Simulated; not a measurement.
# C3H10FNSi2: results and run times by method

C3H10FNSi2 (SMILES CC(=CF)N([SiH3])[SiH3]) has 17 atoms, and is taken here as neutral and with spin multiplicity 1. A run at the r²SCAN-D4/def2-SVP level (156 basis functions) needed 4.8 s, on 2 threads of an Intel Xeon at 2.7 GHz. Every run below took under ten seconds.

Neighbour distances include: Si–N 1.75 Å, C–F 1.36 Å, C–N 1.40 Å, C–C 1.33 to 1.50 Å. Single points, run with an electronic-structure code. Each one ran with 2 threads of an Intel Xeon at 2.7 GHz.
- r²SCAN-D4 (def2-SVP, 156 functions; no search from other starts): 4.8 s; energy −853.32124 hartree
- HF (STO-3G, 53 functions): 0.75 s; energy −841.02535 hartree

No cost ratio is given, since the runs differ in settings.

The r²SCAN-D4/def2-SVP run was launched with `dft run input.yaml --threads 2 --pin off --max-ram 5220MiB --events-out events.jsonl --progress --plain --runs-dir runs`.

Each time is the wall time of a single run on a host shared with other jobs, which makes it rough. The program was a development build of December 2026, and later builds may differ in speed. Unless noted, its times include a search for a lower state from other starts. The results hold for the settings shown, and need not be converged.
